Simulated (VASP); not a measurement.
# What PBE and r²SCAN cost for DyS

The system is a crystal of composition DyS. A run at the r²SCAN level (8 atoms, 1×1×1 k mesh) took 12 min in VASP, with 1 MPI rank on an AMD EPYC 7R13 (Zen 3).

Cell: 2 atoms, space group Fm-3m, edges of 3.891 Å, angles of 60°, 20.83 Å³ per atom. Single point with populations and fields on a grid, computed with VASP 6.6.1. Settings: plane waves to 600 eV with PAW (Dy, S); an 8×8×8 k mesh; spin-polarised. PBE took 2.2 min with 1 MPI rank on an AMD EPYC 7R13 (Zen 3). Result: no gap, pressure 4.4 GPa, net moment 4.41 μB.

Another cell: 8 atoms, space group Fm-3m, edges of 5.490 Å, angles of 90°, 20.68 Å³ per atom. Single point with fields on a grid, computed with VASP 6.6.1. Settings: plane waves to 800 eV with PAW (Dy, S); a 1×1×1 k mesh; no spin polarisation. r²SCAN took 12 min with 1 MPI rank on an AMD EPYC 7R13 (Zen 3). Result: no gap, pressure 20.2 GPa.

The time of r²SCAN includes a first step with PBE, which took 6.8 min.

Each step of the r²SCAN run was launched with `mpirun -np 1 vasp_gam > vasp.out`.

Each time is the wall time of a single run on a shared host, where other jobs can slow it. The 1×1×1 mesh is coarse, and a denser one would cost more. Some runs may not have reached the lowest state. The results hold for the settings shown, and need not be converged.
